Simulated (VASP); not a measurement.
# What PBE and HSE06 cost for CmBi

The system is a crystal of composition CmBi. A run at the HSE06 level (4 atoms, 4×4×2 k mesh) needed 3.8 h in VASP, with 1 MPI rank on an AMD EPYC (Zen 5).

Cell: 4 atoms, space group Fm-3m, edges of 4.475, 4.475 and 8.949 Å, angles of 60°, 31.67 Å³ per atom. Single points with populations, run with VASP 6.6.1. Settings: spin-polarised.
- PBE+U (plane waves to 520 eV with PAW (Bi_d, Cm); 6×6×3 mesh; U = 1 eV on Cm; also fields on a grid): 11 min with 1 MPI rank on an Intel Xeon 6975P-C (Granite Rapids); no gap, pressure 3.6 GPa, net moment 0.00 μB
- HSE06 (plane waves to 400 eV with PAW (Bi_d, Cm); 4×4×2 mesh): 3.8 h with 1 MPI rank on an AMD EPYC (Zen 5); no gap, pressure 3.2 GPa, net moment 14.09 μB

No ratio is drawn from the two times, since the runs differ in hardware and settings. The time of HSE06 includes a first step with PBE, which took 3.4 min.

Another cell: 2 atoms, space group Fm-3m, edges of 4.475 Å, angles of 60°, 31.67 Å³ per atom. Single points, computed with VASP 6.6.1. Settings: a 9×9×9 k mesh.
- PBE (plane waves to 500 eV with PAW (Bi_d, Cm); no spin polarisation): 93 s with 1 MPI rank on an Intel Xeon; no gap, pressure −1.7 GPa
- r²SCAN (plane waves to 800 eV with PAW (Bi_d, Cm); spin-polarised; also populations): 18 min with 1 MPI rank on an AMD EPYC (Zen 5); no gap, pressure 3.0 GPa, net moment 7.00 μB

No ratio is drawn from the two times, since the runs differ in hardware and settings. The time of r²SCAN includes a first step with PBE, which took 7.8 min.

Each step of the HSE06 run was launched with `mpirun -np 1 vasp_std > vasp.out`.

Times are wall-clock times, each measured once on a shared host, where other jobs can slow it. Some runs may not have reached the lowest state. The results hold for the settings shown, and need not be converged.
